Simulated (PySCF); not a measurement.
# The cost of calculations on C7H12O2

C7H12O2 (SMILES O=C1CCCOCCC1) has 21 atoms, and is taken here as neutral and with spin multiplicity 1. An NMR calculation at the B3LYP/pcSseg-1 level (213 basis functions) took 39 s in PySCF, on 1 thread of an Arm Neoverse V1. Every run below took under a minute.

Neighbour distances: C–O 1.20 to 1.42 Å, C–C 1.52 to 1.53 Å, C–H 1.09 to 1.10 Å. NMR calculations, run with PySCF 2.14.0 (with in-house routines). Settings: pcSseg-1 (213 functions); density fitting. Each run used 1 thread of an Arm Neoverse V1.
- B3LYP: 39 s; mean C shielding 107.5 ppm, mean H shielding 29.21 ppm, HOMO–LUMO gap 6.33 eV
- PBE0: 36 s; mean C shielding 114.1 ppm, mean H shielding 29.10 ppm, HOMO–LUMO gap 6.83 eV

No ratio is drawn from the two times, because of possibly different loads on the hosts.

Each time is the wall time of a single run on a shared host, where other jobs can slow it. The results hold for the settings shown, and need not be converged.
